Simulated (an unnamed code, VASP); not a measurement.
As2 at 7 levels of theory: results, times and hardware

The system is a slab of composition As2. A run at the G₀W₀@LDA level (2 atoms, 6×6×1 k mesh) took 1.9 h in VASP, with 1 MPI rank on an Intel Xeon.

Cell: 2 atoms, edges of 3.575, 3.575 and 26.416 Å, angles of 90°, 90° and 120°. Single points, computed with VASP 6.6.1. Settings: no spin polarisation.

Method    Basis                k mesh   Gap (eV)  Largest force (eV/Å)  Wall time  Hardware                                         Notes
PBE       PAW (As), 520 eV     12×12×1  1.68      0.493                 39 s       1 MPI rank, Intel Xeon 6975P-C (Granite Rapids)  also forces and stress
r²SCAN    PAW (As), 520 eV     12×12×1  1.99      0.063                 2.2 min    1 MPI rank, Intel Xeon 6975P-C (Granite Rapids)  also forces and stress
HF        PAW (As), 520 eV     6×6×1    7.45      1.058                 48 min     1 MPI rank, AMD EPYC 7R43 (Zen 3)                also forces, stress and fields on a grid
HSE06     PAW (As), 520 eV     6×6×1    2.31      0.085                 8.1 min    1 MPI rank, AMD EPYC 7R43 (Zen 3)                also forces and stress
PBE0      PAW (As), 520 eV     6×6×1    2.99      0.099                 15 min     1 MPI rank, AMD EPYC 7R43 (Zen 3)                also forces and stress
G₀W₀@LDA  PAW (As_GW), 500 eV  6×6×1    2.62      –                     1.9 h      1 MPI rank, Intel Xeon                           43 bands; screening to 60 eV; PRECFOCK = Fast

No ratio to PBE is drawn for the higher levels, because of different hardware or settings or possibly different loads on the hosts. From PBE to r²SCAN the gap goes from 1.68 to 1.99 eV. The 2.62 eV of G₀W₀@LDA is a quasiparticle gap; its starting point has 1.59 eV. The times of r²SCAN, HF, HSE06 and PBE0 include a first step with PBE, which took 22 s, 49 s, 49 s and 46 s. Of the 1.9 h for G₀W₀@LDA, the GW step itself took 84 s.

The cell is the same as above. Single points with forces and stress, run with the unnamed code. Settings: no spin polarisation.

Method  Basis        k mesh   Gap (eV)  Largest force (eV/Å)  Hardware                                            Notes
PBE     PAW, 420 eV  6×6×1    1.67      0.361                 4 threads, Arm Neoverse V1
r²SCAN  PAW, 500 eV  12×12×1  1.99      0.000                 2 threads, AMD EPYC 7R13 (Zen 3)                    also bands on a path
HF      PAW, 420 eV  6×6×1    7.29      0.769                 1 × NVIDIA H100 + 2 threads, AMD EPYC 7R13 (Zen 3)  also bands on a path and fields on a grid
HSE06   PAW, 420 eV  6×6×1    2.30      0.090                 4 threads, Arm Neoverse V1

From PBE to HSE06 the gap goes from 1.67 to 2.30 eV.

The starting cell is the same as above. Relaxation of the atoms and part of the cell, run with the unnamed code. Further output: fields on a grid. Settings: plane waves to 420 eV with PAW; a 6×6×1 k mesh; no spin polarisation. HSE06 result: gap 2.32 eV.

Another structure of this composition, at the start: 2 atoms, edges of 3.604, 3.604 and 26.416 Å, angles of 90°, 90° and 120°. Relaxations of the atoms and part of the cell, computed with the unnamed code. Settings: a 12×12×1 k mesh; no spin polarisation. Each one ran with one NVIDIA H100 GPU and 2 threads of an AMD EPYC 7R13 (Zen 3).

Method  Basis        Gap (eV)
LDA     PAW, 420 eV  1.42
r²SCAN  PAW, 500 eV  1.99

Each step of the G₀W₀@LDA run was launched with:
    mpirun -np 1 vasp_std > vasp.out

Each time is the wall time of a single run on a host shared with other jobs, which makes it rough. Gaps lie between the cell's highest filled and lowest empty level on the k mesh. Results belong to these settings; their convergence is not shown here.
